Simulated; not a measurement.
# BSnSiH7: results and run times by method

BSnSiH7 (SMILES [SiH3][BH2-][SnH2+]) has 10 atoms, and is taken here as neutral and with spin multiplicity 1. A run at the CCSD(T)/def2-TZVP level (160 basis functions) took 16 s, on 2 threads of an Intel Xeon 6975P-C (Granite Rapids). Every run below took under a minute.

Neighbour distances include: B–Sn 2.40 Å, B–Si 1.98 Å, Sn–H 1.85 to 1.86 Å, Si–H 1.47 to 1.48 Å. Single points, computed with an electronic-structure code. Each one ran with 2 threads of an Intel Xeon 6975P-C (Granite Rapids).

| Method | Basis | Energy (hartree) | HOMO–LUMO gap (eV) | Wall time | Notes |
| --- | --- | --- | --- | --- | --- |
| r²SCAN-D4 | def2-SVP (93 functions) | −532.68513 | 2.80 | 0.74 s | no search from other starts; core potential |
| HF | STO-3G (48 functions) | −6277.25951 | – | 0.26 s |  |

No ratio is drawn from the two times, since the runs differ in settings.

Another geometry was used too. Neighbour distances include: B–Sn 2.16 Å, B–Si 2.07 Å, Sn–H 1.73 Å, Si–H 1.50 Å. Single point, run with an electronic-structure code. Settings: def2-TZVP (160 functions); core potential. CCSD(T) (10 frozen orbitals) took 16 s on 2 threads of an Intel Xeon 6975P-C (Granite Rapids). Result: energy −531.62100 hartree, correlation energy −0.63331 hartree.

The CCSD(T)/def2-TZVP run was launched with `dft run input.yaml --threads 2 --pin off --max-ram 4350MiB --events-out events.jsonl --progress --plain --runs-dir runs`.

Times are wall-clock times, each measured once on a host shared with other jobs, which makes it rough. The times of the program are those of a development build of December 2026. Unless noted, its times include a search for a lower state from other starts. The results hold for the settings shown, and need not be converged.
